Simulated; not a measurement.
# Timings for C2H5GeO: r²SCAN, CCSD(T) and more

C2H5GeO (SMILES [OH][Ge]1[CH2][CH2]1) has 9 atoms, and is taken here as neutral and with spin multiplicity 2. A run at the CCSD(T)/def2-SVP level (99 basis functions) finished in 60 s, on 2 threads of an Intel Xeon at 2.5 GHz (Skylake/Cascade Lake). Every run below took under five minutes.

Neighbour distances include: Ge–O 1.84 Å, Ge–C 2.39 Å, C–C 1.41 Å, O–H 0.98 Å. Single points, run with an electronic-structure code. Settings: unrestricted. Each run used 2 threads of an Intel Xeon at 2.5 GHz (Skylake/Cascade Lake).

| Method | Basis | Energy (hartree) | Correlation energy (hartree) | Dipole (D) | Wall time | Notes |
| --- | --- | --- | --- | --- | --- | --- |
| PBE0 | def2-TZVPD (213 functions) | −2231.03486 | – | 2.38 | 20 s | also forces |
| MP2 | def2-TZVPP (211 functions) | −2229.71242 | −0.81696 | – | 38 s | 12 frozen orbitals |
| CCSD(T) | def2-SVP (99 functions) | −2229.17281 | −0.73158 | – | 60 s | 12 frozen orbitals |

No ratio to PBE0/def2-TZVPD is drawn for MP2/def2-TZVPP or CCSD(T)/def2-SVP, since the runs differ in settings.

Another geometry was used too. Neighbour distances include: Ge–O 1.82 Å, Ge–C 2.22 Å, C–C 1.42 Å, O–H 0.95 Å. Single point, computed with an electronic-structure code. Settings: def2-SVP (99 functions); unrestricted; no search from other starts. r²SCAN-D4 took 8.2 s on 2 threads of an Intel Xeon at 2.5 GHz (Skylake/Cascade Lake). Result: energy −2230.93992 hartree.

The CCSD(T)/def2-SVP run was launched with `dft run input.yaml --threads 2 --pin off --max-ram 4350MiB --events-out events.jsonl --progress --plain --runs-dir runs`.

Times are wall-clock times, each measured once on a host shared with other jobs, which makes it rough. The times of the program are those of a development build of December 2026. Unless noted, its times include a search for a lower state from other starts. The results hold for the settings shown, and need not be converged.
